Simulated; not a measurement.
# C6H7BN2: results and run times by method

C6H7BN2 (SMILES Bc1nccnc1C=C) has 16 atoms, and is taken here as neutral and with spin multiplicity 1. A run at the CCSD(T)/def2-SVP level (161 basis functions) finished in 2.2 min, on 2 threads of an Arm Neoverse V2. Every run below took under five minutes.

Neighbour distances include: C–N 1.33 to 1.37 Å, C–C 1.35 to 1.47 Å, B–C 1.56 Å, C–H 1.10 to 1.11 Å. Single points, computed with an electronic-structure code. Each one ran with 2 threads of an Arm Neoverse V2.

| Method | Basis | Energy (hartree) | Correlation energy (hartree) | Wall time | Notes |
| --- | --- | --- | --- | --- | --- |
| MP2 | def2-TZVPP (377 functions) | −366.37025 | −1.43105 | 33 s | 9 frozen orbitals |
| CCSD(T) | def2-SVP (161 functions) | −365.82142 | −1.28484 | 2.2 min | 9 frozen orbitals |

No cost ratio is given, since the runs differ in settings.

Another geometry was used too. Neighbour distances include: C–N 1.31 to 1.35 Å, C–C 1.33 to 1.46 Å, B–C 1.56 Å, C–H 1.08 Å. Single point, run with an electronic-structure code. Settings: def2-SVP (161 functions); no search from other starts. r²SCAN-D4 took 4.8 s on 2 threads of an Arm Neoverse V2. Result: energy −366.65663 hartree, HOMO–LUMO gap 2.59 eV.

The CCSD(T)/def2-SVP run was launched with `dft run input.yaml --threads 2 --pin off --max-ram 5220MiB --events-out events.jsonl --progress --plain --runs-dir runs`.

Times are wall-clock times, each measured once on a host shared with other jobs, which makes it rough. The times of the program are those of a development build of December 2026. Unless noted, its times include a search for a lower state from other starts. The results hold for the settings shown, and need not be converged.
